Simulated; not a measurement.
# Si18N23Cl at 3 levels of theory: results, times and hardware

The system is a supercell of composition Si18N23Cl. A run at the HSE06 level (42 atoms, 1×1×1 shifted k mesh) finished in 28 s, on 8 threads of an Arm Neoverse V1, building on an earlier run. Every run below took under a minute.

Cell: 42 atoms, edges of 7.663, 7.663 and 8.778 Å, angles of 90°, 90° and 120°, 10.63 Å³ per atom. Single points with forces, computed with an electronic-structure code. Settings: no spin polarisation. Hardware for each run: 8 threads of an Arm Neoverse V1.

| Method | Basis | k mesh | Gap (eV) | Largest force (eV/Å) | Wall time | Notes |
| --- | --- | --- | --- | --- | --- | --- |
| PBE | PAW (an earlier set), 420 eV | 2×2×2 shifted | 2.56 | 0.205 | 9.3 s | started from an earlier run; also populations and analysis of states |
| r²SCAN | PAW (an earlier set), 500 eV | 1×1×1 shifted | 2.93 | 0.304 | 5.5 s |  |
| HSE06 | PAW (an earlier set), 420 eV | 1×1×1 shifted | 3.61 | 0.341 | 28 s | started from an earlier run; also populations and analysis of states |

No ratio to PBE is drawn for r²SCAN or HSE06, since the runs differ in settings.

Another structure of this composition, at the start: 42 atoms, edges of 7.625, 7.625 and 8.731 Å, angles of 90°, 90° and 120°, 10.47 Å³ per atom. Relaxation of the atoms, run with an electronic-structure code. Further output: populations and analysis of states. Settings: plane waves to 420 eV with PAW; a 1×1×1 shifted k mesh; no spin polarisation; symmetry off. HSE06 took 16 s on one NVIDIA GB300 GPU and 8 threads of an Arm Neoverse V2. Result: gap 3.66 eV.

The HSE06 (single point) run was launched with `dft run input.yaml --threads 8 --pin off --max-ram 18841MiB --backend cpu --events-out ev --progress --plain --runs-dir out`.

Times are wall-clock times, each measured once on a host shared with other jobs, which makes it rough. Other jobs may have used the GPU too. The program was a development build of December 2026, and later builds may differ in speed. Gaps lie between the cell's highest filled and lowest empty level on the k mesh. The 1×1×1 mesh is coarse, and a denser one would cost more. The results hold for the settings shown, and need not be converged.
